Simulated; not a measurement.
What PBE and r²SCAN cost for ScFe2

The system is a crystal of composition ScFe2. A relaxation of cell and atoms at the r²SCAN level (6 atoms, 10×10×10 k mesh) needed 6.7 min, on 1 thread of an Arm Neoverse V1. Every run below took under ten minutes.

Starting cell: 6 atoms, space group Fd-3m, edges of 4.931 Å, angles of 60°, 14.13 Å³ per atom. Relaxations of cell and atoms, computed with an electronic-structure code. Further output: populations. Settings: a 10×10×10 k mesh; spin-polarised.

Method  Basis        Relaxed volume (Å³/atom)  Gap (eV)  Net moment (μB)  Wall time  Hardware
PBE     PAW, 420 eV  14.02                     none      5.44             2.4 min    1 thread, Arm Neoverse V2
r²SCAN  PAW, 500 eV  14.54                     none      6.69             6.7 min    1 thread, Arm Neoverse V1

No cost ratio is given, since the runs differ in hardware and settings.

The r²SCAN run was launched with:
    dft run input.yaml --threads 1 --pin off --max-ram 2560MiB --backend cpu --events-out ev --progress --plain --runs-dir out

Times are wall-clock times, each measured once on a shared host, where other jobs can slow it. The times of the program are those of a development build of December 2026. With spin, its times can include a search for a lower state. Some runs may not have reached the lowest state. Results belong to these settings; their convergence is not shown here.
